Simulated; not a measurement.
# HfN: results and run times by method

HfN has 2 atoms, and is taken here with a charge of +1 and with spin multiplicity 3, which need not be its ground state. A run at the CCSDT(Q)/def2-TZVPP level (87 basis functions) finished in 47 s, on one NVIDIA H100 GPU and 2 threads of an AMD EPYC 7R13 (Zen 3). Every run below took under a minute.

Neighbour distances: Hf–N 1.72 Å. Single points, computed with an electronic-structure code. Settings: core potential.

| Method | Basis | Energy (hartree) | Correlation energy (hartree) | Wall time | Hardware | Notes |
| --- | --- | --- | --- | --- | --- | --- |
| PBE | def2-TZVPP (87 functions) | −102.32402 | – | 7.5 s | 1 thread, AMD EPYC 7R13 (Zen 3) | unrestricted |
| r²SCAN | def2-TZVPP (87 functions) | −102.35290 | – | 18 s | 1 thread, AMD EPYC 7R13 (Zen 3) | unrestricted |
| HF | def2-TZVPP (87 functions) | −101.57812 | – | 3.5 s | 1 thread, AMD EPYC 7R13 (Zen 3) | unrestricted |
| B3LYP | def2-TZVPP (87 functions) | −102.37803 | – | 3.1 s | 1 thread, AMD EPYC 7R13 (Zen 3) | unrestricted |
| PBE0 | def2-TZVPP (87 functions) | −102.28564 | – | 3.2 s | 1 thread, AMD EPYC 7R13 (Zen 3) | unrestricted |
| ωB97M-V | def2-TZVPP (87 functions) | −102.26228 | – | 24 s | 1 thread, AMD EPYC 7R13 (Zen 3) | unrestricted |
| B2PLYP | def2-TZVPP (87 functions) | −102.16161 | – | 7.0 s | 1 thread, AMD EPYC 7R13 (Zen 3) | 5 frozen orbitals; unrestricted |
| MP2 | def2-SVP (46 functions) | −101.82372 | −0.33624 | 1.5 s | 1 thread, Intel Xeon 6975P-C (Granite Rapids) | no frozen orbitals; restricted open-shell |
| RPA@PBE | def2-TZVPP (87 functions) | −101.95856 | −0.40799 | 12 s | 1 thread, AMD EPYC 7R13 (Zen 3) | 5 frozen orbitals; unrestricted |
| SC-NEVPT2(2,10) | def2-SVP (46 functions) | −101.72873 | – | 12 s | 1 thread, Intel Xeon 6975P-C (Granite Rapids) | frozen core; restricted open-shell; scalar-relativistic |
| CCSD(T) | def2-TZVPP (87 functions) | −101.83659 | −0.25847 | 26 s | 1 thread, AMD EPYC 7R13 (Zen 3) | 5 frozen orbitals; unrestricted |
| CCSD(T) | def2-QZVPP (138 functions) | −101.85345 | −0.27171 | 17 s | 1 × NVIDIA H100 + 2 threads, AMD EPYC 7R13 (Zen 3) | 5 frozen orbitals; unrestricted |
| CCSDT(Q) | def2-TZVPP (87 functions) | −101.83822 | −0.26009 | 47 s | 1 × NVIDIA H100 + 2 threads, AMD EPYC 7R13 (Zen 3) | 5 frozen orbitals; unrestricted |

No ratio to PBE/def2-TZVPP is drawn for the higher levels, because of different hardware or settings or searches for a lower state. CCSDT(Q)/def2-TZVPP lies 1.63 millihartree below CCSD(T)/def2-TZVPP.

The CCSDT(Q)/def2-TZVPP run was launched with `dft run in.yaml --threads 2 --pin off --events-out ev --progress --plain --max-ram 24576MiB --backend cuda --devices 0, --max-vram 18GiB`.

Times are wall-clock times, each measured once on a shared host, where other jobs can slow it. Other jobs may have used the GPU too. The program was a development build of December 2026, and later builds may differ in speed. Unless noted, its times include a search for a lower state from other starts. Results belong to these settings; their convergence is not shown here.
